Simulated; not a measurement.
# Timings for CrC64: PBEsol and HSE06

The system is a supercell of composition CrC64 with a charge of −1 per cell. A run at the HSE06 level (65 atoms, 1×1×1 shifted k mesh) finished in 1.9 min, on 7 threads of an Arm Neoverse V2. Every run below took under five minutes.

Starting cell: 65 atoms, edges of 7.108 Å, angles of 90°, 5.52 Å³ per atom. Relaxation of the atoms, computed with an electronic-structure code. Further output: populations. Settings: plane waves to 420 eV with PAW; a 1×1×1 shifted k mesh; spin-polarised; symmetry off. PBEsol took 86 s on 7 threads of an Arm Neoverse V2. Result: gap 0.54 eV, net moment 1.00 μB.

Cell: 65 atoms, edges of 7.108 Å, angles of 90°, 5.52 Å³ per atom. Its atoms' positions may differ from those above. Single point with forces, populations and analysis of states, run with an electronic-structure code. Settings: plane waves to 420 eV with PAW; a 1×1×1 shifted k mesh; spin-polarised; symmetry off. HSE06 took 1.9 min on 7 threads of an Arm Neoverse V2. Result: largest force 0.779 eV/Å.

At one k point in this cell, the results of HSE06 may be off. The forces show that the atoms are well away from equilibrium.

The HSE06 run was launched with `dft run in.yaml --threads 7 --pin off --max-ram 13300MiB --runs-dir r --events-out ev --progress --plain`.

Times are wall-clock times, each measured once on a host shared with other jobs, which makes it rough. The program was a development build of December 2026, and later builds may differ in speed. With spin, its times can include a search for a lower state. Gaps lie between the cell's highest filled and lowest empty level on the k mesh. The 1×1×1 mesh is coarse, and a denser one would cost more. The results hold for the settings shown, and need not be converged.
